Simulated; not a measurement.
# C4H9NS: results and run times by method

C4H9NS (SMILES C=C(S)NCC) has 15 atoms, and is taken here as neutral and with spin multiplicity 1. A run at the CCSD(T)/def2-SVP level (133 basis functions) needed 51 s, on 2 threads of an Intel Xeon at 2.5 GHz (Skylake/Cascade Lake). Every run below took under a minute.

Neighbour distances include: C–S 1.79 Å, C–N 1.38 to 1.45 Å, C–C 1.35 to 1.53 Å, S–H 1.36 Å. Single points, run with an electronic-structure code. Each run used 2 threads of an Intel Xeon at 2.5 GHz (Skylake/Cascade Lake).

| Method | Basis | Energy (hartree) | Correlation energy (hartree) | Wall time | Notes |
| --- | --- | --- | --- | --- | --- |
| MP2 | def2-TZVPP (323 functions) | −609.82153 | −1.06806 | 32 s | 10 frozen orbitals |
| CCSD(T) | def2-SVP (133 functions) | −609.33991 | −0.95933 | 51 s | 10 frozen orbitals |

No cost ratio is given, since the runs differ in settings.

Another geometry was used too. Neighbour distances include: C–S 1.79 Å, C–N 1.38 to 1.45 Å, C–C 1.33 to 1.53 Å, S–H 1.33 Å. Single point, computed with an electronic-structure code. Settings: def2-SVP (133 functions); no search from other starts. r²SCAN-D4 took 4.8 s on 2 threads of an Intel Xeon at 2.5 GHz (Skylake/Cascade Lake). Result: energy −610.32476 hartree, HOMO–LUMO gap 5.05 eV.

The CCSD(T)/def2-SVP run was launched with `dft run input.yaml --threads 2 --pin off --max-ram 5220MiB --events-out events.jsonl --progress --plain --runs-dir runs`.

Each time is the wall time of a single run on a shared host, where other jobs can slow it. The program was a development build of December 2026, and later builds may differ in speed. Unless noted, its times include a search for a lower state from other starts. Results belong to these settings; their convergence is not shown here.
